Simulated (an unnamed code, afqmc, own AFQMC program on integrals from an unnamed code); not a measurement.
# What PBE and CCSD(T) cost for C2H6FOSi

C2H6FOSi has 11 atoms, and is taken here as neutral and with spin multiplicity 2. A run at the CCSD(T)/def2-TZVPP level (250 basis functions) took 15 s in the unnamed code, on one NVIDIA H100 GPU and 1 thread of an AMD EPYC 7R13 (Zen 3).

Neighbour distances include: Si–F 1.63 Å, Si–O 1.65 Å, C–O 1.41 Å, C–C 1.51 Å. Single points, run with the unnamed code. Settings: unrestricted. Each one ran with one NVIDIA H100 GPU and 1 thread of an AMD EPYC 7R13 (Zen 3).

| Method | Basis | Energy (hartree) | Correlation energy (hartree) | Wall time | Notes |
| --- | --- | --- | --- | --- | --- |
| PBE | def2-TZVP (197 functions) | −544.11133 | – | 2.6 s |  |
| r²SCAN | def2-TZVP (197 functions) | −544.39704 | – | 3.2 s |  |
| B3LYP | def2-TZVP (197 functions) | −544.57660 | – | 2.8 s |  |
| PBE0 | def2-TZVP (197 functions) | −544.15172 | – | 3.6 s |  |
| ωB97M-V | def2-TZVP (197 functions) | −544.43157 | – | 3.9 s |  |
| B2PLYP | def2-TZVP (197 functions) | −544.24835 | – | 2.4 s | 9 frozen orbitals |
| MP2 | def2-QZVPP (478 functions) | −543.67778 | −1.00647 | 5.5 s | 9 frozen orbitals |
| CCSD(T) | def2-TZVPP (250 functions) | −543.65120 | −1.00190 | 15 s | 9 frozen orbitals |

No ratio to PBE/def2-TZVP is drawn for the higher levels, because of different settings or searches for a lower state.

The geometry is the same as above. Single point, computed with afqmc (an in-house AFQMC program). Settings: def2-SVP (104 functions); unrestricted; 31 correlated electrons; integrals made beforehand; AFQMC/CISD (phaseless, with the CISD trial state; statistical error 0.66 millihartree). Result: energy −543.02448 hartree.

The CCSD(T)/def2-TZVPP run was launched with `dft run in.yaml --threads 1 --pin off --events-out ev --progress --plain --max-ram 16896MiB --backend cuda --devices 0, --max-vram 18GiB`.

Each time is the wall time of a single run on a host shared with other jobs, which makes it rough. Other jobs may have used the GPU too. The unnamed code was a development build of December 2026, and later builds may differ in speed. Unless noted, its times include a search for a lower state from other starts. Results belong to these settings; their convergence is not shown here.
